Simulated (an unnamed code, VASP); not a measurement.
How long does r²SCAN take for Si64CO?

The system is a supercell of composition Si64CO. A relaxation of the atoms at the r²SCAN level (66 atoms, 2×2×2 shifted k mesh) needed 1.9 min in the unnamed code, on 8 threads of an Intel Xeon Platinum 8488C (Sapphire Rapids).

Starting cell: 66 atoms, edges of 10.862 Å, angles of 90°, 19.42 Å³ per atom. Relaxation of the atoms, run with the unnamed code. Settings: plane waves to 500 eV with PAW; a 2×2×2 shifted k mesh; no spin polarisation. r²SCAN took 1.9 min on 8 threads of an Intel Xeon Platinum 8488C (Sapphire Rapids). Result: gap 0.64 eV.

The cell is the same as at the start above. Single point with forces and stress, computed with VASP 6.6.1. Settings: plane waves to 520 eV with PAW (C, O, Si); a 2×2×2 shifted k mesh; no spin polarisation; symmetry off. PBE result: gap 0.48 eV, pressure 3.1 GPa, largest force 0.024 eV/Å.

The r²SCAN run was launched with:
    dft run input.yaml --threads 8 --pin off --max-ram 18432MiB --backend cpu --events-out ev --progress --plain --runs-dir out

Each time is the wall time of a single run on a shared host, where other jobs can slow it. The unnamed code was a development build of December 2026, and later builds may differ in speed. Gaps lie between the cell's highest filled and lowest empty level on the k mesh. The results hold for the settings shown, and need not be converged.
